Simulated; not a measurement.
# What PBEsol and HSE06 cost for GeSi127

The system is a supercell of composition GeSi127 with a charge of −1 per cell. A run at the HSE06 level (128 atoms, 1×1×1 shifted k mesh) finished in 2.3 min, on one NVIDIA GB200 GPU and 8 threads of an Arm Neoverse V2. Every run below took under five minutes.

Cell: 128 atoms, edges of 15.366 Å, angles of 60°, 20.04 Å³ per atom. Single point with forces, populations and analysis of states, run with an electronic-structure code. Settings: plane waves to 420 eV with PAW; a 1×1×1 shifted k mesh; spin-polarised; symmetry off. HSE06 took 2.3 min on one NVIDIA GB200 GPU and 8 threads of an Arm Neoverse V2. Result: largest force 0.030 eV/Å.

At one k point in this cell, the results of HSE06 may be off.

Starting cell: 128 atoms, edges of 15.366 Å, angles of 60°, 20.04 Å³ per atom. Its atoms' positions may differ from those above. Relaxation of the atoms, computed with an electronic-structure code. Further output: populations. Settings: plane waves to 420 eV with PAW; a 1×1×1 shifted k mesh; spin-polarised; symmetry off. PBEsol took 9.1 s on one NVIDIA GB200 GPU and 8 threads of an Arm Neoverse V2. Result: no gap, net moment 0.02 μB.

The HSE06 run was launched with `dft run in.yaml --threads 8 --pin off --max-ram 118750MiB --runs-dir r --events-out ev --progress --plain --backend cuda --devices 0, --max-vram 170GiB`.

Times are wall-clock times, each measured once on a host shared with other jobs, which makes it rough. Other jobs may have used the GPU too. The program was a development build of December 2026, and later builds may differ in speed. With spin, its times can include a search for a lower state. The 1×1×1 mesh is coarse, and a denser one would cost more. Some runs may not have reached the lowest state. Results belong to these settings; their convergence is not shown here.
